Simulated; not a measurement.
# CH9NOSi at 12 levels of theory: results, times and hardware

CH9NOSi has 13 atoms, and is taken here as neutral and with spin multiplicity 1. A run at the CCSD(T)/def2-TZVPP level (261 basis functions) finished in 3.1 min, on 4 threads of an Intel Xeon at 2.5 GHz. Every run below took under five minutes.

Neighbour distances include: Si–O 1.68 Å, Si–N 2.25 Å, C–N 1.45 Å, Si–H 1.49 to 1.52 Å. The geometry need not be a minimum. Single points, run with an electronic-structure code. Each one ran with 4 threads of an Intel Xeon at 2.5 GHz.

| Method | Basis | Energy (hartree) | Correlation energy (hartree) | HOMO–LUMO gap (eV) | Wall time | Notes |
| --- | --- | --- | --- | --- | --- | --- |
| BLYP-D4 | def2-TZVPP (261 functions) | −463.04518 | – | – | 4.2 s |  |
| PBE-D4 | def2-TZVPP (261 functions) | −462.73953 | – | – | 4.1 s |  |
| B97M-V | def2-TZVPP (261 functions) | −462.99382 | – | – | 13 s |  |
| r²SCAN-D4 | def2-TZVPP (261 functions) | −462.97868 | – | – | 6.5 s |  |
| HF | STO-3G (33 functions) | −455.78538 | – | – | 0.30 s |  |
| B3LYP-D4 | def2-TZVPP (261 functions) | −463.14569 | – | – | 5.5 s |  |
| PBE0-D4 | def2-TZVPP (261 functions) | −462.78428 | – | 7.73 | 5.5 s |  |
| ωB97M-V | def2-TZVPP (261 functions) | −462.99348 | – | – | 13 s |  |
| PBE-QIDH | def2-TZVPP (261 functions) | −462.67550 | – | – | 13 s | 8 frozen orbitals |
| MP2 | def2-QZVPP (511 functions) | −462.33223 | −0.85261 | – | 49 s | 8 frozen orbitals |
| RPA@PBE | def2-TZVPP (261 functions) | −462.74535 | −1.33465 | – | 13 s | 8 frozen orbitals |
| CCSD(T) | def2-TZVPP (261 functions) | −462.33189 | −0.87013 | – | 3.1 min | 8 frozen orbitals |

With matching settings and hardware, PBE-QIDH/def2-TZVPP took about 3.1 times as long as PBE-D4/def2-TZVPP, RPA@PBE/def2-TZVPP about 3.1 times and CCSD(T)/def2-TZVPP about 45 times. No ratio to PBE-D4/def2-TZVPP is drawn for MP2/def2-QZVPP, since the runs differ in settings.

The CCSD(T)/def2-TZVPP run was launched with `dft run in.yaml --threads 4 --pin off --events-out ev --progress --plain --max-ram 9574MiB`.

Each time is the wall time of a single run on a shared host, where other jobs can slow it. The program was a development build of December 2026, and later builds may differ in speed. Unless noted, its times include a search for a lower state from other starts. Results belong to these settings; their convergence is not shown here.
